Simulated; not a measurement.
# AlF2 at 11 levels of theory: results, times and hardware

AlF2 has 3 atoms, and is taken here as neutral and with spin multiplicity 6, which need not be its ground state. A run at the CCSD(T)/def2-QZVPP level (184 basis functions) needed 2.8 min, on 4 threads of an Intel Xeon Platinum 8375C (Ice Lake).

Neighbour distances: Al–F 1.81 Å. Single points, computed with an electronic-structure code. Settings: unrestricted.

| Method | Basis | Energy (hartree) | Correlation energy (hartree) | Wall time | Hardware | Notes |
| --- | --- | --- | --- | --- | --- | --- |
| BLYP | def2-QZVPP (184 functions) | −441.73029 | – | 20 s | 1 thread, Intel Xeon Platinum 8375C (Ice Lake) |  |
| PBE | def2-QZVPP (184 functions) | −441.41928 | – | 19 s | 1 thread, Intel Xeon Platinum 8375C (Ice Lake) |  |
| B97M-V | def2-QZVPP (184 functions) | −441.58504 | – | 98 s | 1 thread, Intel Xeon Platinum 8375C (Ice Lake) |  |
| r²SCAN | def2-QZVPP (184 functions) | −441.63122 | – | 75 s | 1 thread, Intel Xeon Platinum 8375C (Ice Lake) |  |
| HF | def2-QZVPP (184 functions) | −440.52410 | – | 46 s | 1 thread, Intel Xeon Platinum 8375C (Ice Lake) |  |
| B3LYP | def2-QZVPP (184 functions) | −441.73759 | – | 31 s | 1 thread, Intel Xeon Platinum 8375C (Ice Lake) |  |
| PBE0 | def2-QZVPP (184 functions) | −441.42525 | – | 27 s | 1 thread, Intel Xeon Platinum 8375C (Ice Lake) |  |
| ωB97M-V | def2-QZVPP (184 functions) | −441.64001 | – | 68 s | 1 thread, Intel Xeon Platinum 8375C (Ice Lake) |  |
| B2PLYP | def2-QZVPP (184 functions) | −441.50467 | – | 35 s | 1 thread, Intel Xeon Platinum 8375C (Ice Lake) | 7 frozen orbitals |
| RPA@PBE | cc-pVDZ (46 functions) | −440.95302 | −0.71649 | 7.0 s | 1 thread, Arm Neoverse V2 | 7 frozen orbitals |
| CCSD(T) | def2-TZVPP (104 functions) | −440.96792 | −0.46194 | 30 s | 1 × NVIDIA H100 + 2 threads, AMD EPYC 7R13 (Zen 3) | 7 frozen orbitals |
| CCSD(T) | def2-QZVPP (184 functions) | −441.03282 | −0.50872 | 2.8 min | 4 threads, Intel Xeon Platinum 8375C (Ice Lake) | 7 frozen orbitals |

No ratio to PBE/def2-QZVPP is drawn for the higher levels, because of different hardware or settings or searches for a lower state. A busy host probably lengthened the run of CCSD(T)/def2-TZVPP.

The CCSD(T)/def2-QZVPP run was launched with `dft run in.yaml --threads 4 --pin off --events-out ev --progress --plain --max-ram 9574MiB`.

Times are wall-clock times, each measured once on a host shared with other jobs, which makes it rough. Other jobs may have used the GPU too. The times of the program are those of a development build of December 2026. Unless noted, its times include a search for a lower state from other starts. The results hold for the settings shown, and need not be converged.
